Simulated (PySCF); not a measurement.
# Timings for C7H12O: BHandHLYP and PBE0

C7H12O (SMILES C=CC=CCCOC) has 20 atoms, and is taken here as neutral and with spin multiplicity 1. An NMR calculation at the PBE0/cc-pVDZ level (172 basis functions) took 23 s in PySCF, on 1 thread of an Arm Neoverse V1. Every run below took under a minute.

Neighbour distances: C–O 1.41 Å, C–C 1.33 to 1.54 Å, C–H 1.08 to 1.10 Å. NMR calculations, run with PySCF 2.14.0 (with in-house routines). Settings: density fitting. Hardware for each run: 1 thread of an Arm Neoverse V1.
- BHandHLYP (pcSseg-1, 196 functions): 26 s; mean C shielding 83.4 ppm, mean H shielding 27.65 ppm, HOMO–LUMO gap 7.80 eV
- PBE0 (cc-pVDZ, 172 functions): 23 s; mean C shielding 100.9 ppm, mean H shielding 27.51 ppm, HOMO–LUMO gap 5.87 eV

No cost ratio is given, since the runs differ in settings.

Times are wall-clock times, each measured once on a host shared with other jobs, which makes it rough. The results hold for the settings shown, and need not be converged.
